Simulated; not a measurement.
# What PBE and HSE06 cost for Ga4AsN3

The system is a crystal of composition Ga4AsN3. A run at the HSE06 level (8 atoms, 4×4×4 k mesh) took 5.8 min, on 4 threads of an AMD EPYC 7R43 (Zen 3). Every run below took under ten minutes.

Cell: 8 atoms, space group Pm, edges of 5.537, 3.371 and 5.910 Å, angles of 90°, 89.5° and 90°, 13.79 Å³ per atom. Single points with forces, stress and bands on a path, run with an electronic-structure code. Settings: no spin polarisation. Each one ran with 4 threads of an AMD EPYC 7R43 (Zen 3).
- PBE (plane waves to 420 eV with PAW; 6×8×4 mesh; also fields on a grid): 22 s; no gap, pressure 4.9 GPa, largest force 0.171 eV/Å
- r²SCAN (plane waves to 500 eV with PAW; 6×8×4 mesh): 42 s; no gap, pressure 0.0 GPa, largest force 0.016 eV/Å
- HSE06 (plane waves to 420 eV with PAW; 4×4×4 mesh): 5.8 min; gap 0.13 eV, pressure 0.2 GPa, largest force 0.070 eV/Å

No ratio to PBE is drawn for r²SCAN or HSE06, since the runs differ in settings.

Starting cell: 8 atoms, space group Pm, edges of 5.608, 3.398 and 6.002 Å, angles of 90°, 89.6° and 90°, 14.29 Å³ per atom. Relaxation of cell and atoms, computed with an electronic-structure code. Further output: fields on a grid. Settings: plane waves to 500 eV with PAW; a 4×8×4 k mesh; no spin polarisation. r²SCAN took 2.3 min on 4 threads of an AMD EPYC 7R43 (Zen 3). Result: relaxed volume 13.79 Å³/atom, no gap.

The HSE06 run was launched with `dft run input.yaml --threads 4 --pin off --max-ram 6451MiB --backend cpu --events-out ev --progress --plain --runs-dir out`.

Each time is the wall time of a single run on a host shared with other jobs, which makes it rough. The program was a development build of December 2026, and later builds may differ in speed. Gaps are read on the k mesh, which can miss the band edges. The results hold for the settings shown, and need not be converged.
